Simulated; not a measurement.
# Timings for K7: PBE, RPA@PBE and more

K7 has 7 atoms, and is taken here with a charge of −1 and with spin multiplicity 1. A run at the RPA@PBE/def2-TZVPD level (252 basis functions) needed 20 s, on 4 threads of an Arm Neoverse V2, building on an earlier run. Every run below took under a minute.

Neighbour distances: K–K 4.34 to 4.87 Å. Single points, run with an electronic-structure code. Settings: no search from other starts. Each run used 4 threads of an Arm Neoverse V2.

| Method | Basis | Energy (hartree) | Correlation energy (hartree) | HOMO–LUMO gap (eV) | Wall time | Notes |
| --- | --- | --- | --- | --- | --- | --- |
| PBE | def2-TZVPD (252 functions) | −4198.00543 | – | 0.57 | 11 s | started from an earlier run; also forces |
| r²SCAN | def2-TZVPD (252 functions) | −4199.24257 | – | 0.60 | 24 s | started from an earlier run |
| HF | STO-3G (91 functions) | −4151.45116 | – | 4.27 | 0.70 s |  |
| B3LYP | def2-TZVPD (252 functions) | −4199.60941 | – | 1.07 | 16 s | started from an earlier run |
| HSE06 | def2-TZVPD (252 functions) | −4198.27556 | – | 0.66 | 18 s | started from an earlier run |
| PBE0 | def2-TZVPD (252 functions) | −4198.32938 | – | 1.18 | 19 s | started from an earlier run |
| MP2 | def2-TZVPD (252 functions) | −4195.33453 | −1.24549 | – | 12 s | 35 frozen orbitals; started from an earlier run |
| RPA@PBE | def2-TZVPD (252 functions) | −4195.99041 | −1.93623 | – | 20 s | 35 frozen orbitals; started from an earlier run |

No ratio to PBE/def2-TZVPD is drawn for the higher levels, since the runs differ in settings. The highest filled level lies above zero in at least one run, where the extra charge is then held only by the finite basis.

The RPA@PBE/def2-TZVPD run was launched with `dft run in.yaml --threads 4 --pin off --events-out ev --progress --plain --max-ram 4787MiB`.

Each time is the wall time of a single run on a shared host, where other jobs can slow it. The program was a development build of December 2026, and later builds may differ in speed. Results belong to these settings; their convergence is not shown here.
